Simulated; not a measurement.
# Timings for B2H3: PBE, PBE0 and more

B2H3 has 5 atoms, and is taken here with a charge of +1 and with spin multiplicity 3, which need not be its ground state. A run at the PBE0-D4/def2-TZVP level (80 basis functions) took 0.55 s, on 4 threads of an Arm Neoverse V2. Every run below took under ten seconds.

Neighbour distances: B–B 1.56 Å, B–H 1.18 to 1.20 Å. Single points, run with an electronic-structure code. Settings: def2-TZVP (80 functions); unrestricted; no search from other starts. Each one ran with 4 threads of an Arm Neoverse V2.
- PBE-D4 (started from an earlier run): 0.40 s; energy −50.87317 hartree
- r²SCAN-D4 (started from an earlier run): 0.85 s; energy −50.92803 hartree
- PBE0-D4: 0.55 s; energy −50.88299 hartree

No ratio to PBE-D4 is drawn for r²SCAN-D4 or PBE0-D4, because of different settings or a start from an earlier run.

The PBE0-D4 run was launched with `dft run in.yaml --threads 4 --pin off --events-out ev --progress --plain --max-ram 3916MiB`.

Times are wall-clock times, each measured once on a shared host, where other jobs can slow it. The times of the program are those of a development build of December 2026. The results hold for the settings shown, and need not be converged.
